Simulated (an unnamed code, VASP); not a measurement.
Timings for RbHgF3: PBE, HSE06 and more

The system is a crystal of composition RbHgF3. A run at the HSE06 level (5 atoms, 4×4×4 k mesh) finished in 16 s in the unnamed code, on 4 threads of an Arm Neoverse V1.

Cell: 5 atoms, space group Pm-3m, edges of 4.540 Å, angles of 90°, 18.71 Å³ per atom. Single points with forces and stress, run with the unnamed code. Settings: no spin polarisation.

Method  Basis        k mesh  Gap (eV)  Pressure (GPa)  Wall time  Hardware                                            Notes
PBE     PAW, 420 eV  4×4×4   0.57      2.9             0.74 s     4 threads, Arm Neoverse V1
r²SCAN  PAW, 500 eV  6×6×6   1.13      0.0             4.9 s      2 threads, Arm Neoverse V2                          also bands on a path
HSE06   PAW, 420 eV  4×4×4   2.33      0.9             16 s       4 threads, Arm Neoverse V1
PBE0    PAW, 420 eV  4×4×4   3.07      0.8             60 s       1 × NVIDIA H100 + 2 threads, AMD EPYC 7R13 (Zen 3)  also bands on a path

No ratio to PBE is drawn for r²SCAN, HSE06 or PBE0, because of different hardware or settings or a very short run. From PBE to HSE06 the gap goes from 0.57 to 2.33 eV. A busy host probably lengthened the run of PBE0.

Starting cell: 5 atoms, space group Pm-3m, edges of 4.619 Å, angles of 90°, 19.71 Å³ per atom. Relaxations of cell and atoms, run with VASP 6.6.1. Settings: a 6×6×6 k mesh; no spin polarisation. Each run used 1 MPI rank on an AMD EPYC 7R13 (Zen 3).

Method  Basis                       Relaxed volume (Å³/atom)  Gap (eV)
LDA     PAW (F, Hg, Rb_sv), 600 eV  17.78                     0.33
r²SCAN  PAW (F, Hg, Rb_sv), 660 eV  18.84                     1.08

The HSE06 run was launched with:
    dft run input.yaml --threads 4 --pin off --max-ram 4608MiB --backend cpu --events-out ev --progress --plain --runs-dir out

Each time is the wall time of a single run on a shared host, where other jobs can slow it. Other jobs may have used the GPU too. The unnamed code was a development build of December 2026, and later builds may differ in speed. Gaps are read on the k mesh, which can miss the band edges. Results belong to these settings; their convergence is not shown here.
